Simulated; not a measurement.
# The cost of calculations on CH2Cl2Si2

CH2Cl2Si2 (SMILES C=[Si](Cl)[Si]Cl) has 7 atoms, and is taken here as neutral and with spin multiplicity 1. A run at the r²SCAN-D4/def2-SVP level (96 basis functions) finished in 4.2 s, on 1 thread of an Arm Neoverse V2. Every run below took under ten seconds.

Neighbour distances: Si–Cl 2.08 to 2.10 Å, Si–Si 2.27 Å, Si–C 1.77 Å, C–H 1.08 Å. Single points, run with an electronic-structure code. Each run used 1 thread of an Arm Neoverse V2.

| Method | Basis | Energy (hartree) | HOMO–LUMO gap (eV) | Wall time | Notes |
| --- | --- | --- | --- | --- | --- |
| r²SCAN-D4 | def2-SVP (96 functions) | −1538.05955 | 1.60 | 4.2 s | no search from other starts |
| HF | STO-3G (43 functions) | −1518.91461 | – | 0.36 s |  |

No ratio is drawn from the two times, since the runs differ in settings.

The r²SCAN-D4/def2-SVP run was launched with `dft run input.yaml --threads 1 --pin off --max-ram 2610MiB --events-out events.jsonl --progress --plain --runs-dir runs`.

Each time is the wall time of a single run on a shared host, where other jobs can slow it. The times of the program are those of a development build of December 2026. Unless noted, its times include a search for a lower state from other starts. The results hold for the settings shown, and need not be converged.
